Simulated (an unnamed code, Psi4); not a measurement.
# Timings for C2HF3Ti: PBE, CCSD(T) and more

C2HF3Ti (SMILES C#[C][Ti]([F])([F])[F]) has 7 atoms, and is taken here as neutral and with spin multiplicity 1. A run at the CCSD(T)/def2-TZVPP level (233 basis functions) finished in 3.2 min in the unnamed code, on 4 threads of an Arm Neoverse V2.

Neighbour distances: Ti–F 1.74 Å, Ti–C 2.01 Å, C–C 1.21 Å, C–H 1.07 Å. Single points, computed with the unnamed code. Hardware for each run: 4 threads of an Arm Neoverse V2.

| Method | Basis | Energy (hartree) | Correlation energy (hartree) | HOMO–LUMO gap (eV) | Dipole (D) | Wall time | Notes |
| --- | --- | --- | --- | --- | --- | --- | --- |
| BLYP-D4 | def2-TZVPP (233 functions) | −1226.16284 | – | 3.50 | – | 2.3 s |  |
| revPBE-D4 | def2-TZVPP (233 functions) | −1225.94788 | – | 3.59 | – | 1.8 s |  |
| B97M-V | def2-TZVPP (233 functions) | −1225.82632 | – | 3.87 | – | 8.5 s |  |
| r²SCAN-D4 | def2-TZVPP (233 functions) | −1225.95787 | – | 3.88 | 1.76 | 4.1 s | also forces |
| HSE06-D4 | def2-TZVPP (233 functions) | −1225.52845 | – | 4.90 | – | 2.8 s |  |
| PBE0-D4 | def2-TZVPP (233 functions) | −1225.55288 | – | 5.68 | – | 2.5 s |  |
| r²SCANh-D4 | def2-TZVPP (233 functions) | −1225.91517 | – | 4.68 | – | 4.5 s |  |
| PBE-QIDH | def2-TZVPP (233 functions) | −1225.38184 | – | – | – | 5.0 s | 10 frozen orbitals |
| MP2 | def2-QZVPP (408 functions) | −1224.98500 | −1.59887 | – | – | 13 s | 10 frozen orbitals |
| RPA@PBE | def2-TZVPP (233 functions) | −1225.46413 | −2.24688 | – | – | 7.0 s | 10 frozen orbitals |
| CCSD(T) | def2-TZVPP (233 functions) | −1224.89603 | −1.54162 | – | – | 3.2 min | 10 frozen orbitals |

At the same numerical settings on the same kind of machine, PBE-QIDH/def2-TZVPP took about 2.2 times as long as BLYP-D4/def2-TZVPP, RPA@PBE/def2-TZVPP about 3.1 times and CCSD(T)/def2-TZVPP about 86 times. No ratio to BLYP-D4/def2-TZVPP is drawn for r²SCAN-D4/def2-TZVPP or MP2/def2-QZVPP, since the runs differ in settings.

Neighbour distances: Ti–F 1.74 Å, Ti–C 2.01 Å, C–C 1.21 Å, C–H 1.07 Å. Single points, computed with Psi4 1.11. Settings: density fitting. Each one ran with 2 threads of an Intel Xeon Platinum 8259CL (Cascade Lake).

| Method | Basis | Energy (hartree) | Correlation energy (hartree) | HOMO–LUMO gap (eV) | Dipole (D) | Notes |
| --- | --- | --- | --- | --- | --- | --- |
| PBE-D4 | def2-TZVPP (233 functions) | −1225.56196 | – | 3.58 | 1.64 |  |
| r²SCAN-D4 | def2-TZVPP (233 functions) | −1225.95826 | – | 3.88 | 1.76 |  |
| B3LYP-D4 | def2-TZVPP (233 functions) | −1226.16879 | – | 5.16 | 1.80 |  |
| MP2 | def2-QZVPP (408 functions) | −1224.98451 | −1.59850 | – | – | 10 frozen orbitals; density fitting for correlation |

No ratio to PBE-D4/def2-TZVPP is drawn for r²SCAN-D4/def2-TZVPP, B3LYP-D4/def2-TZVPP or MP2/def2-QZVPP, since the runs differ in settings.

The CCSD(T)/def2-TZVPP run was launched with `dft run in.yaml --threads 4 --pin off --events-out ev --progress --plain --max-ram 10444MiB`.

Times are wall-clock times, each measured once on a shared host, where other jobs can slow it. The unnamed code was a development build of December 2026, and later builds may differ in speed. Unless noted, its times include a search for a lower state from other starts. The results hold for the settings shown, and need not be converged.
